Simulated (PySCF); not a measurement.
# CH9ClGeOSi2 at 2 levels of theory: results, times and hardware

CH9ClGeOSi2 (SMILES O[Si]([SiH3])([GeH3])CCl) has 15 atoms, and is taken here as neutral and with spin multiplicity 1. A TDDFT calculation at the PBE0/def2-SVPD level (228 basis functions) took 44 s in PySCF, on 1 thread of an Arm Neoverse V2.

Neighbour distances include: Ge–Si 2.36 Å, Si–Si 2.32 Å, C–Cl 1.79 Å, Si–O 1.63 Å. TDDFT calculations with polarisability, computed with PySCF 2.14.0 (with in-house routines). Settings: density fitting. Each one ran with 1 thread of an Arm Neoverse V2.

| Method | Basis | Lowest singlet excitation (eV) | HOMO–LUMO gap (eV) | Wall time | Notes |
| --- | --- | --- | --- | --- | --- |
| B97-D | def2-SVP (159 functions) | 5.34 | 5.26 | 25 s | 6 singlets and 5 triplets |
| PBE0 | def2-SVPD (228 functions) | 5.87 | 7.03 | 44 s | 6 singlets and 2 triplets; also fields on a grid |

No cost ratio is given, since the runs differ in settings.

Times are wall-clock times, each measured once on a host shared with other jobs, which makes it rough. Results belong to these settings; their convergence is not shown here.
